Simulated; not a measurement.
C5HF3N2O at 3 levels of theory: results, times and hardware

C5HF3N2O (SMILES N#Cc1ncc(C(F)(F)F)o1) has 12 atoms, and is taken here as neutral and with spin multiplicity 1. A run at the CCSD(T)/def2-SVP level (159 basis functions) needed 3.0 min, on 2 threads of an Arm Neoverse V2. Every run below took under five minutes.

Neighbour distances include: C–F 1.35 Å, C–O 1.36 to 1.37 Å, C–N 1.17 to 1.38 Å, C–C 1.38 to 1.50 Å. Single points, run with an electronic-structure code. Hardware for each run: 2 threads of an Arm Neoverse V2.

Method   Basis                       Energy (hartree)  Correlation energy (hartree)  Wall time  Notes
MP2      def2-TZVPP (355 functions)  −674.34742        −2.12083                      26 s       11 frozen orbitals
CCSD(T)  def2-SVP (159 functions)    −673.18016        −1.75960                      3.0 min    11 frozen orbitals

No ratio is drawn from the two times, since the runs differ in settings.

Another geometry was used too. Neighbour distances include: C–F 1.34 Å, C–O 1.35 Å, C–N 1.14 to 1.35 Å, C–C 1.37 to 1.49 Å. Single point, computed with an electronic-structure code. Settings: def2-SVP (159 functions); no search from other starts. r²SCAN-D4 took 5.1 s on 2 threads of an Arm Neoverse V2. Result: energy −674.51644 hartree, HOMO–LUMO gap 4.38 eV.

The CCSD(T)/def2-SVP run was launched with:
    dft run input.yaml --threads 2 --pin off --max-ram 5220MiB --events-out events.jsonl --progress --plain --runs-dir runs

Each time is the wall time of a single run on a shared host, where other jobs can slow it. The program was a development build of December 2026, and later builds may differ in speed. Unless noted, its times include a search for a lower state from other starts. The results hold for the settings shown, and need not be converged.
